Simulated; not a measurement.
# The cost of calculations on Na4SeS

The system is a crystal of composition Na4SeS. A relaxation of cell and atoms at the r²SCAN+rVV10 level (6 atoms, 6×6×6 k mesh) took 48 s, on 2 threads of an AMD EPYC 7R13 (Zen 3). Every run below took under a minute.

Starting cell: 6 atoms, space group R-3m, edges of 8.132 Å, angles of 33.5°, 24.36 Å³ per atom. Relaxation of cell and atoms, run with an electronic-structure code. Further output: fields on a grid. Settings: plane waves to 500 eV with PAW; a 6×6×6 k mesh; no spin polarisation. r²SCAN+rVV10 took 48 s on 2 threads of an AMD EPYC 7R13 (Zen 3). Result: relaxed volume 24.15 Å³/atom, gap 2.69 eV.

Starting cell: 12 atoms, edges of 16.585, 8.179 and 8.141 Å, angles of 33.5°, 32.9° and 32.8°, 24.41 Å³ per atom. Relaxation of cell and atoms, computed with an electronic-structure code. Settings: plane waves to 420 eV with PAW; a 2×4×4 k mesh; no spin polarisation. PBEsol took 15 s on one NVIDIA H100 GPU and 2 threads of an AMD EPYC 7R13 (Zen 3). Result: relaxed volume 24.37 Å³/atom, gap 2.07 eV.

The r²SCAN+rVV10 run was launched with `dft run input.yaml --threads 2 --pin off --max-ram 20275MiB --backend cpu --events-out ev --progress --plain --runs-dir out`.

Each time is the wall time of a single run on a shared host, where other jobs can slow it. Other jobs may have used the GPU too. The times of the program are those of a development build of December 2026. Gaps are read on the k mesh, which can miss the band edges. Results belong to these settings; their convergence is not shown here.
